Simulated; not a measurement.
# How long does HSE06 take for NaSi11N15?

The system is a supercell of composition NaSi11N15 with a charge of +1 per cell. A run at the HSE06 level (27 atoms, 1×1×1 shifted k mesh) needed 26 s, on 8 threads of an Arm Neoverse V1, building on an earlier run. Every run below took under a minute.

Cell: 27 atoms, edges of 7.663, 7.663 and 5.852 Å, angles of 90°, 90° and 120°, 11.02 Å³ per atom. Single points with forces, run with an electronic-structure code. Settings: a 1×1×1 shifted k mesh; spin-polarised; total moment held. Each run used 8 threads of an Arm Neoverse V1.

| Method | Basis | Gap (eV) | Largest force (eV/Å) | Net moment (μB) | Wall time | Notes |
| --- | --- | --- | --- | --- | --- | --- |
| LDA | PAW (an earlier set), 420 eV | 0.61 | 0.444 | 1.00 | 2.9 s |  |
| PBE | PAW (an earlier set), 550 eV | 0.75 | 0.014 | 1.00 | 4.3 s |  |
| r²SCAN | PAW (an earlier set), 500 eV | 1.06 | 0.347 | 1.00 | 6.7 s |  |
| HSE06 | PAW (an earlier set), 420 eV | 1.97 | 0.466 | 1.00 | 26 s | started from an earlier run; also populations, field gradients and analysis of states |

No ratio to PBE is drawn for r²SCAN or HSE06, since the runs differ in settings. The gap is 1.36 eV wider with HSE06 than with LDA. At one k point in this cell, the results of HSE06 may be off.

The HSE06 run was launched with `dft run input.yaml --threads 8 --pin off --max-ram 19783MiB --backend cpu --events-out ev --progress --plain --runs-dir out`.

Each time is the wall time of a single run on a host shared with other jobs, which makes it rough. The program was a development build of December 2026, and later builds may differ in speed. With spin, its times can include a search for a lower state. Gaps lie between the cell's highest filled and lowest empty level on the k mesh. The 1×1×1 mesh is coarse, and a denser one would cost more. Results belong to these settings; their convergence is not shown here.
